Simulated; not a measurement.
# How long does r²SCAN take for SnSi2H3O?

SnSi2H3O (SMILES O=[SiH][SiH]=[SnH]) has 7 atoms, and is taken here as neutral and with spin multiplicity 2. A run at the r²SCAN-D4/def2-SVP level (91 basis functions) needed 3.3 s, on 2 threads of an Intel Xeon Platinum 8259CL (Cascade Lake).

Neighbour distances include: Sn–Si 2.50 Å, Si–Si 2.31 Å, Si–O 1.51 Å, Sn–H 1.81 Å. Single points, run with an electronic-structure code. Settings: unrestricted. Hardware for each run: 2 threads of an Intel Xeon Platinum 8259CL (Cascade Lake).

| Method | Basis | Energy (hartree) | Wall time | Notes |
| --- | --- | --- | --- | --- |
| r²SCAN-D4 | def2-SVP (91 functions) | −869.99848 | 3.3 s | no search from other starts; core potential |
| HF | STO-3G (53 functions) | −6609.95266 | 9.3 s |  |

No cost ratio is given, since the runs differ in settings. ⟨S²⟩ of the unrestricted determinant reaches 1.49, against 0.75 for a pure spin state.

The r²SCAN-D4/def2-SVP run was launched with `dft run input.yaml --threads 2 --pin off --max-ram 4350MiB --events-out events.jsonl --progress --plain --runs-dir runs`.

Times are wall-clock times, each measured once on a host shared with other jobs, which makes it rough. The program was a development build of December 2026, and later builds may differ in speed. Unless noted, its times include a search for a lower state from other starts. Results belong to these settings; their convergence is not shown here.
